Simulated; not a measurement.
# How long does r²SCAN take for CH4Al2Si?

CH4Al2Si has 8 atoms, and is taken here as neutral and with spin multiplicity 1. A run at the r²SCAN-D4/def2-SVP level (88 basis functions) took 1.7 s, on 1 thread of an Intel Xeon 6975P-C (Granite Rapids). Every run below took under ten seconds.

Neighbour distances include: Al–Si 2.52 to 2.63 Å, Al–Al 2.64 Å, Si–C 1.80 Å, Al–C 1.97 Å. Single points, run with an electronic-structure code. Each run used 1 thread of an Intel Xeon 6975P-C (Granite Rapids).

| Method | Basis | Energy (hartree) | HOMO–LUMO gap (eV) | Wall time | Notes |
| --- | --- | --- | --- | --- | --- |
| r²SCAN-D4 | def2-SVP (88 functions) | −814.32923 | 0.59 | 1.7 s | no search from other starts |
| HF | STO-3G (36 functions) | −803.10575 | – | 0.16 s |  |

No ratio is drawn from the two times, since the runs differ in settings.

The r²SCAN-D4/def2-SVP run was launched with `dft run input.yaml --threads 1 --pin off --max-ram 2610MiB --events-out events.jsonl --progress --plain --runs-dir runs`.

Times are wall-clock times, each measured once on a host shared with other jobs, which makes it rough. The times of the program are those of a development build of December 2026. Unless noted, its times include a search for a lower state from other starts. The results hold for the settings shown, and need not be converged.
